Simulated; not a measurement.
# CH3ClGaK at 2 levels of theory: results, times and hardware

CH3ClGaK has 7 atoms, and is taken here as neutral and with spin multiplicity 1. A run at the r²SCAN-D4/def2-SVP level (103 basis functions) finished in 2.3 s, on 2 threads of an Arm Neoverse V2.

Neighbour distances include: K–Ga 2.80 Å, Ga–Cl 1.47 Å, Ga–C 1.29 Å, K–Cl 1.99 Å. Single points, run with an electronic-structure code. Each run used 2 threads of an Arm Neoverse V2.
- r²SCAN-D4 (def2-SVP, 103 functions; no search from other starts): 2.3 s; energy −3022.57910 hartree
- HF (STO-3G, 48 functions): 0.40 s; energy −2986.15976 hartree

No ratio is drawn from the two times, since the runs differ in settings.

The r²SCAN-D4/def2-SVP run was launched with `dft run input.yaml --threads 2 --pin off --max-ram 4350MiB --events-out events.jsonl --progress --plain --runs-dir runs`.

Each time is the wall time of a single run on a host shared with other jobs, which makes it rough. The times of the program are those of a development build of December 2026. Unless noted, its times include a search for a lower state from other starts. The results hold for the settings shown, and need not be converged.
